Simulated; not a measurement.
# C3H7O2 at 4 levels of theory: results, times and hardware

C3H7O2 (SMILES CC[C+](O)O) has 12 atoms, and is taken here with a charge of +1 and with spin multiplicity 1. A run at the CCSD(T)/def2-SVP level (105 basis functions) took 16 s, on 2 threads of an Intel Xeon at 2.5 GHz (Skylake/Cascade Lake). Every run below took under a minute.

Neighbour distances: C–O 1.28 to 1.29 Å, C–C 1.48 to 1.52 Å, O–H 0.98 Å, C–H 1.10 to 1.11 Å. Single points, computed with an electronic-structure code. Each one ran with 2 threads of an Intel Xeon at 2.5 GHz (Skylake/Cascade Lake).

| Method | Basis | Energy (hartree) | Correlation energy (hartree) | HOMO–LUMO gap (eV) | Wall time | Notes |
| --- | --- | --- | --- | --- | --- | --- |
| PBE0 | def2-TZVPD (254 functions) | −268.52904 | – | 7.85 | 14 s | also forces |
| MP2 | def2-TZVPP (253 functions) | −268.24536 | −0.95918 | – | 11 s | 5 frozen orbitals |
| CCSD(T) | def2-SVP (105 functions) | −267.81072 | −0.84047 | – | 16 s | 5 frozen orbitals |

No ratio to PBE0/def2-TZVPD is drawn for MP2/def2-TZVPP or CCSD(T)/def2-SVP, since the runs differ in settings.

Another geometry was used too. Neighbour distances: C–O 1.27 to 1.28 Å, C–C 1.47 to 1.52 Å, O–H 0.98 Å, C–H 1.08 to 1.10 Å. Single point, run with an electronic-structure code. Settings: def2-SVP (105 functions); no search from other starts. r²SCAN-D4 took 2.8 s on 2 threads of an Intel Xeon at 2.5 GHz (Skylake/Cascade Lake). Result: energy −268.36658 hartree.

The CCSD(T)/def2-SVP run was launched with `dft run input.yaml --threads 2 --pin off --max-ram 4350MiB --events-out events.jsonl --progress --plain --runs-dir runs`.

Times are wall-clock times, each measured once on a shared host, where other jobs can slow it. The program was a development build of December 2026, and later builds may differ in speed. Unless noted, its times include a search for a lower state from other starts. The results hold for the settings shown, and need not be converged.
